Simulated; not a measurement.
# What B3LYP and CAM-B3LYP cost for CH6BFOSi

CH6BFOSi (SMILES B[SiH](F)OC) has 11 atoms, and is taken here as neutral and with spin multiplicity 1. A geometry optimisation at the CAM-B3LYP-D4/6-31G* level (91 basis functions) finished in 41 s, on 2 threads of an Arm Neoverse V2. Every run below took under a minute.

Neighbour distances at the start include: Si–F 1.67 Å, Si–O 1.74 Å, B–Si 1.88 Å, C–O 1.39 Å. Geometry optimisations, computed with an electronic-structure code.

| Method | Basis | Energy (hartree) | Dipole (D) | Wall time | Hardware | Notes |
| --- | --- | --- | --- | --- | --- | --- |
| B3LYP | STO-3G (35 functions) | −524.47829 | 0.77 | 44 s | 1 thread, Arm Neoverse V1 | no search from other starts |
| CAM-B3LYP-D4 | 6-31G* (91 functions) | −531.07266 | 1.31 | 41 s | 2 threads, Arm Neoverse V2 |  |

No ratio is drawn from the two times, since the runs differ in hardware and settings.

The CAM-B3LYP-D4/6-31G* run was launched with `dft run input.yaml --threads 2 --pin off --max-ram 3072MiB --backend cpu --events-out ev --progress --plain --runs-dir out`.

Each time is the wall time of a single run on a host shared with other jobs, which makes it rough. The program was a development build of December 2026, and later builds may differ in speed. Unless noted, its times include a search for a lower state from other starts. Results belong to these settings; their convergence is not shown here.
